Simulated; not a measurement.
# Ti3C: results and run times by method

The system is a crystal of composition Ti3C. A run at the r²SCAN level (4 atoms, 12×12×12 k mesh) took 33 s, on 1 thread of an Intel Xeon at 2.7 GHz. Every run below took under a minute.

Starting cell: 4 atoms, space group R-3m, edges of 9.117 Å, angles of 18.8°, 17.22 Å³ per atom. Relaxation of cell and atoms, run with an electronic-structure code. Settings: plane waves to 420 eV with PAW; a 7×7×7 k mesh; no spin polarisation. PBE took 39 s on 1 thread of an Intel Xeon at 2.7 GHz. Result: relaxed volume 14.43 Å³/atom, no gap.

Another cell: 4 atoms, space group R-3m, edges of 7.478 Å, angles of 23.3°, 14.34 Å³ per atom. Single point with forces and stress, computed with an electronic-structure code. Settings: plane waves to 500 eV with PAW; a 12×12×12 k mesh; no spin polarisation. r²SCAN took 33 s on 1 thread of an Intel Xeon at 2.7 GHz. Result: no gap, pressure −0.7 GPa, largest force 0.050 eV/Å.

The r²SCAN run was launched with `dft run input.yaml --threads 1 --pin off --max-ram 2560MiB --backend cpu --events-out ev --progress --plain --runs-dir out`.

Times are wall-clock times, each measured once on a shared host, where other jobs can slow it. The program was a development build of December 2026, and later builds may differ in speed. Results belong to these settings; their convergence is not shown here.
